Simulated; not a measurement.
# The cost of calculations on TiMo2Ge6

The system is a crystal of composition TiMo2Ge6. A run at the r²SCAN level (9 atoms, 10×10×10 k mesh) finished in 3.5 min, on 4 threads of an Arm Neoverse V1. Every run below took under five minutes.

Cell: 9 atoms, space group Fmmm, edges of 8.234, 7.482 and 4.806 Å, angles of 81°, 63.8° and 35.2°, 15.64 Å³ per atom. Single points with forces and stress, computed with an electronic-structure code. Settings: no spin polarisation. Each run used 4 threads of an Arm Neoverse V1.

| Method | Basis | k mesh | Gap (eV) | Pressure (GPa) | Largest force (eV/Å) | Wall time | Notes |
| --- | --- | --- | --- | --- | --- | --- | --- |
| PBE | PAW, 420 eV | 4×4×4 | none | 0.0 | 0.134 | 5.4 s |  |
| r²SCAN | PAW, 500 eV | 10×10×10 | none | −3.3 | 0.062 | 3.5 min | also bands on a path, DOS, Bader charges, populations and fields on a grid |

No ratio is drawn from the two times, since the runs differ in settings.

The r²SCAN run was launched with `dft run input.yaml --threads 4 --pin off --max-ram 8192MiB --backend cpu --events-out ev --progress --plain --runs-dir out`.

Times are wall-clock times, each measured once on a shared host, where other jobs can slow it. The program was a development build of December 2026, and later builds may differ in speed. The results hold for the settings shown, and need not be converged.
